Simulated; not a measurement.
# Timings for VCd35Se36: PBE and r²SCAN

The system is a supercell of composition VCd35Se36 with a charge of +2 per cell. A run at the r²SCAN level (72 atoms, 1×1×1 shifted k mesh) needed 20 s, on one NVIDIA H100 GPU and 4 threads of an AMD EPYC 7R13 (Zen 3). Every run below took under a minute.

Cell: 72 atoms, edges of 13.021, 13.021 and 14.156 Å, angles of 90°, 90° and 120°, 28.87 Å³ per atom. Single points with forces, computed with an electronic-structure code. Settings: spin-polarised; total moment held. Hardware for each run: one NVIDIA H100 GPU and 4 threads of an AMD EPYC 7R13 (Zen 3).

| Method | Basis | k mesh | Gap (eV) | Largest force (eV/Å) | Net moment (μB) | Wall time | Notes |
| --- | --- | --- | --- | --- | --- | --- | --- |
| PBE | PAW (an earlier set), 420 eV | 1×1×1 | 0.13 | 0.181 | 1.00 | 7.5 s | started from an earlier run |
| r²SCAN | PAW (an earlier set), 500 eV | 1×1×1 shifted | 0.42 | 0.062 | 1.00 | 20 s |  |

No ratio is drawn from the two times, since the runs differ in settings.

Each time is the wall time of a single run on a shared host, where other jobs can slow it. Other jobs may have used the GPU too. The program was a development build of December 2026, and later builds may differ in speed. With spin, its times can include a search for a lower state. Gaps lie between the cell's highest filled and lowest empty level on the k mesh. Some runs may not have reached the lowest state. The results hold for the settings shown, and need not be converged.
